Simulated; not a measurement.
# What PBE and r²SCAN cost for La2SnO5

The system is a crystal of composition La2SnO5. A run at the r²SCAN level (16 atoms, 4×4×8 k mesh) needed 2.6 min, on 1 thread of an Arm Neoverse V1. Every run below took under five minutes.

Cell: 16 atoms, space group Pbam, edges of 6.659, 9.780 and 3.416 Å, angles of 90°, 13.90 Å³ per atom. Single points, computed with an electronic-structure code. Settings: a 4×4×8 k mesh; no spin polarisation. Each run used 1 thread of an Arm Neoverse V1.
- PBE (plane waves to 420 eV with PAW; started from an earlier run; also analysis of states): 90 s; gap 2.11 eV
- r²SCAN (plane waves to 500 eV with PAW; also forces and stress): 2.6 min; gap 2.63 eV, pressure −3.7 GPa, largest force 0.340 eV/Å

No ratio is drawn from the two times, since the runs differ in settings.

The r²SCAN run was launched with `dft run input.yaml --threads 1 --pin off --max-ram 2560MiB --backend cpu --events-out ev --progress --plain --runs-dir out`.

Times are wall-clock times, each measured once on a host shared with other jobs, which makes it rough. The times of the program are those of a development build of December 2026. Gaps are read on the k mesh, which can miss the band edges. The results hold for the settings shown, and need not be converged.
